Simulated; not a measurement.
# CH6OSi2: results and run times by method

CH6OSi2 (SMILES C[SiH]1O[SiH2]1) has 10 atoms, and is taken here as neutral and with spin multiplicity 1. A run at the CCSD(T)/def2-SVP level (94 basis functions) took 4.5 s, on 2 threads of an Intel Xeon Platinum 8259CL (Cascade Lake). Every run below took under ten seconds.

Neighbour distances include: Si–Si 2.24 Å, Si–O 1.74 to 1.75 Å, Si–C 1.88 Å, Si–H 1.50 Å. Single points, computed with an electronic-structure code. Hardware for each run: 2 threads of an Intel Xeon Platinum 8259CL (Cascade Lake).

| Method | Basis | Energy (hartree) | Correlation energy (hartree) | Wall time | Notes |
| --- | --- | --- | --- | --- | --- |
| MP2 | def2-TZVPP (230 functions) | −694.84259 | −0.65703 | 5.1 s | 12 frozen orbitals |
| CCSD(T) | def2-SVP (94 functions) | −694.41961 | −0.58900 | 4.5 s | 12 frozen orbitals |

No ratio is drawn from the two times, since the runs differ in settings.

The CCSD(T)/def2-SVP run was launched with `dft run input.yaml --threads 2 --pin off --max-ram 4350MiB --events-out events.jsonl --progress --plain --runs-dir runs`.

Each time is the wall time of a single run on a host shared with other jobs, which makes it rough. The times of the program are those of a development build of December 2026. Unless noted, its times include a search for a lower state from other starts. Results belong to these settings; their convergence is not shown here.
